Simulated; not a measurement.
# La2Rh9B6 at 3 levels of theory: results, times and hardware

The system is a crystal of composition La2Rh9B6. A run at the r²SCAN level (17 atoms, 7×7×4 k mesh) finished in 2.1 min, on 2 threads of an Intel Xeon at 2.5 GHz (Skylake/Cascade Lake). Every run below took under five minutes.

Cell: 17 atoms, space group P6/mmm, edges of 5.657, 5.657 and 8.517 Å, angles of 90°, 90° and 120°, 13.89 Å³ per atom. Single points with forces and stress, run with an electronic-structure code. Settings: no spin polarisation.
- LDA (plane waves to 420 eV with PAW; 7×7×4 mesh; also populations and field gradients): 70 s on 2 threads of an Intel Xeon at 2.5 GHz (Skylake/Cascade Lake); no gap, pressure −8.1 GPa, largest force 0.071 eV/Å
- PBE (plane waves to 420 eV with PAW; 6×6×2 mesh): 44 s on 1 thread of an Arm Neoverse N1; no gap, pressure 2.7 GPa, largest force 0.068 eV/Å
- r²SCAN (plane waves to 500 eV with PAW; 7×7×4 mesh; also populations and field gradients): 2.1 min on 2 threads of an Intel Xeon at 2.5 GHz (Skylake/Cascade Lake); no gap, pressure −0.2 GPa, largest force 0.039 eV/Å

No ratio to PBE is drawn for r²SCAN, since the runs differ in hardware and settings.

The r²SCAN run was launched with `dft run input.yaml --threads 2 --pin off --max-ram 5120MiB --backend cpu --events-out ev --progress --plain --runs-dir out`.

Each time is the wall time of a single run on a shared host, where other jobs can slow it. The program was a development build of December 2026, and later builds may differ in speed. Results belong to these settings; their convergence is not shown here.
